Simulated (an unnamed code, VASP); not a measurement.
# WAuO4 at 2 levels of theory: results, times and hardware

The system is a crystal of composition WAuO4. A run at the r²SCAN level (6 atoms, 12×12×6 k mesh) needed 7.6 min in VASP, with 1 MPI rank on an Intel Xeon.

Starting cell: 6 atoms, space group P6/mmm, edges of 3.570, 3.570 and 5.851 Å, angles of 90°, 90° and 120°, 10.76 Å³ per atom. Relaxation of cell and atoms, computed with the unnamed code. Further output: fields on a grid. Settings: plane waves to 420 eV with PAW; a 12×12×6 k mesh; no spin polarisation; PBE. Result: relaxed volume 10.74 Å³/atom, no gap.

Another cell: 6 atoms, space group P6/mmm, edges of 3.553, 3.553 and 5.892 Å, angles of 90°, 90° and 120°, 10.74 Å³ per atom. Single point with forces and stress, run with VASP 6.6.1. Settings: plane waves to 660 eV with PAW (Au, O, W_sv); a 12×12×6 k mesh; no spin polarisation. r²SCAN took 7.6 min with 1 MPI rank on an Intel Xeon. Result: no gap, pressure −5.2 GPa, largest force 0.091 eV/Å.

The time of r²SCAN includes a first step with PBE, which took 2.2 min.

Each step of the r²SCAN run was launched with `mpirun -np 1 vasp_std > vasp.out`.

Times are wall-clock times, each measured once on a shared host, where other jobs can slow it. The unnamed code was a development build of December 2026. The results hold for the settings shown, and need not be converged.
